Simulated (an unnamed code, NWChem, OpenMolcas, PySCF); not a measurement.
CF2InN at 13 levels of theory: results, times and hardware

CF2InN (SMILES N#[C][In]([F])[F]) has 5 atoms, and is taken here as neutral and with spin multiplicity 1. A run at the CCSD(T)/def2-SVP level (82 basis functions) finished in 4.2 s in the unnamed code, on 1 thread of an Arm Neoverse V2.

Neighbour distances: In–F 1.93 Å, In–C 2.09 Å, C–N 1.16 Å. Single points, computed with the unnamed code. Settings: def2-SVP (82 functions); core potential. Each one ran with 1 thread of an Arm Neoverse V2.

Method   Energy (hartree)  Correlation energy (hartree)  Wall time  Notes
PBE      −482.17126        –                             1.2 s
SVWN5    −480.09937        –                             0.76 s
r²SCAN   −482.39665        –                             3.3 s
HF       −480.19924        –                             0.76 s
B3LYP    −482.52522        –                             1.9 s
PBE0-D4  −482.16492        –                             2.0 s
ωB97M-V  −482.34173        –                             9.6 s
B2PLYP   −481.96610        –                             3.6 s      8 frozen orbitals
MP2      −480.93222        −0.73298                      1.1 s      8 frozen orbitals
RPA@PBE  −481.21854        −1.08839                      3.3 s      8 frozen orbitals
CCSD(T)  −480.95986        −0.76062                      4.2 s      8 frozen orbitals

On like hardware and at like settings, B2PLYP took about 3.0 times as long as PBE, MP2 about 0.88 times and RPA@PBE about 2.7 times. A ratio under one can come from fewer iterations or a quieter host. No ratio to PBE is drawn for CCSD(T), since the runs differ in settings. MP2 gives 96 % of the correlation energy of CCSD(T).

Another geometry was used too. Neighbour distances: In–F 1.92 Å, In–C 2.07 Å, C–N 1.15 Å. Single points, computed with OpenMolcas 26.06. Settings: def2-SVPD (118 functions); core potential. Hardware for each run: 1 thread of an Intel Xeon Platinum 8259CL (Cascade Lake).

Method  Energy (hartree)  Correlation energy (hartree)  HOMO–LUMO gap (eV)  Dipole (D)  Notes
PBE     −482.20295        –                             5.21                0.29        also forces
r²SCAN  −482.42399        –                             5.91                0.31        also forces
HF      −480.22537        –                             14.05               0.17        also forces
PBE0    −482.19111        –                             7.96                0.24        also forces
B2PLYP  −482.01012        –                             –                   –           8 frozen orbitals
MP2     −481.00025        −0.77488                      –                   –           8 frozen orbitals

The geometry is the same as just above. Single points with forces, computed with PySCF 2.14.0. Each one ran with 1 thread of an Arm Neoverse V1.

Method  Basis                      Energy (hartree)  HOMO–LUMO gap (eV)  Dipole (D)  Notes
PBE     def2-SVPD (118 functions)  −482.20295        5.21                0.29        core potential
r²SCAN  STO-3G (47 functions)      −5973.44004       4.30                3.14
HF      def2-TZVP (174 functions)  −480.58019        13.90               0.35        core potential
TPSSh   def2-TZVP (174 functions)  −482.76438        6.54                0.51        core potential

The geometry is the same as just above. Single points with forces, computed with NWChem 7.3.0. Settings: def2-SVPD (118 functions); core potential. Hardware for each run: 1 thread of an Intel Xeon at 2.3 GHz.

Method  Energy (hartree)  Correlation energy (hartree)  HOMO–LUMO gap (eV)  Dipole (D)  Notes
PBE     −482.20295        –                             5.21                0.29
HF      −480.22537        –                             14.05               0.17
B3LYP   −482.55739        –                             7.28                0.26
MP2     −481.00025        −0.77488                      –                   –           8 frozen orbitals

The CCSD(T)/def2-SVP run was launched with:
    dft run in.yaml --threads 1 --pin off --max-ram 3480MiB --events-out events.jsonl --progress --plain --runs-dir runs

Each time is the wall time of a single run on a shared host, where other jobs can slow it. The times of the unnamed code are those of a development build of December 2026. Unless noted, its times include a search for a lower state from other starts. The results hold for the settings shown, and need not be converged.
